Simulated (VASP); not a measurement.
# What PBE and HSE06 cost for LiBSiN4

The system is a crystal of composition LiBSiN4. A run at the HSE06 level (7 atoms, 3×3×4 k mesh) took 37 min in VASP, with 1 MPI rank on an Intel Xeon.

Cell: 7 atoms, space group I-4, edges of 4.401, 4.401 and 4.613 Å, angles of 61.5°, 61.5° and 90°, 9.42 Å³ per atom. Single points with forces and stress, run with VASP 6.6.1. Settings: no spin polarisation.
- PBE (plane waves to 750 eV with PAW (B, Li_sv, N, Si); 7×7×7 mesh): 3.3 min with 1 MPI rank on an AMD EPYC (Zen 3); no gap, pressure 7.2 GPa, largest force 5.332 eV/Å
- HSE06 (plane waves to 650 eV with PAW (B, Li_sv, N, Si); 3×3×4 mesh; symmetry off): 37 min with 1 MPI rank on an Intel Xeon; no gap, pressure 1.5 GPa, largest force 5.520 eV/Å

No ratio is drawn from the two times, since the runs differ in hardware and settings. The forces show that the atoms are well away from equilibrium. The time of HSE06 includes a first step with PBE, which took 35 s.

Each step of the HSE06 run was launched with `mpirun -np 1 vasp_std > vasp.out`.

Times are wall-clock times, each measured once on a host shared with other jobs, which makes it rough. The 3×3×4 mesh is coarse, and a denser one would cost more. Results belong to these settings; their convergence is not shown here.
